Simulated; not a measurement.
The cost of calculations on KYSe2

The system is a crystal of composition KYSe2. A run at the G₀W₀@PBE level (4 atoms, 4×4×4 k mesh) needed 10 min, on 2 threads of an Arm Neoverse V2.

Cell: 4 atoms, space group R-3m, edges of 7.987 Å, angles of 30.5°, 29.07 Å³ per atom. Single points, computed with an electronic-structure code. Settings: no spin polarisation.

Method    Basis        k mesh  Gap (eV)  Pressure (GPa)  Largest force (eV/Å)  Wall time  Hardware                    Notes
PBE       PAW, 420 eV  8×8×8   1.94      0.5             0.008                 8.6 s      2 threads, Arm Neoverse V1  also forces, stress and bands on a path
r²SCAN    PAW, 500 eV  6×6×6   2.36      0.0             0.000                 11 s       2 threads, Arm Neoverse V1  also forces and stress
HSE06     PAW, 420 eV  4×4×4   2.81      0.0             0.061                 2.4 min    4 threads, Arm Neoverse N1  also forces, stress and bands on a path
HSE06     PAW, 420 eV  6×6×6   2.81      0.0             0.061                 4.5 min    4 threads, Arm Neoverse V1  also forces, stress and bands on a path
G₀W₀@PBE  PAW, 420 eV  4×4×4   3.26      –               –                     10 min     2 threads, Arm Neoverse V2  437 empty bands; screening to 140 eV; contour deformation

No ratio to PBE is drawn for the higher levels, since the runs differ in hardware or settings. The 3.26 eV of G₀W₀@PBE is a quasiparticle gap; its starting point has 1.93 eV.

Starting cell: 4 atoms, space group R-3m, edges of 8.047 Å, angles of 30.3°, 29.47 Å³ per atom. Relaxations of cell and atoms, run with an electronic-structure code. Further output: fields on a grid. Settings: a 6×6×6 k mesh; no spin polarisation. Each one ran with 2 threads of an AMD EPYC (Zen 3).

Method  Basis        Relaxed volume (Å³/atom)  Gap (eV)  Wall time
PBEsol  PAW, 420 eV  28.09                     1.79      44 s
r²SCAN  PAW, 500 eV  29.07                     2.36      84 s

No cost ratio is given, since the runs differ in settings.

The G₀W₀@PBE run was launched with:
    dft run input.yaml --threads 2 --pin off --max-ram 3686MiB --backend cpu --events-out ev --progress --plain --runs-dir out

Times are wall-clock times, each measured once on a shared host, where other jobs can slow it. The times of the program are those of a development build of December 2026. Gaps are read on the k mesh, which can miss the band edges. Results belong to these settings; their convergence is not shown here.
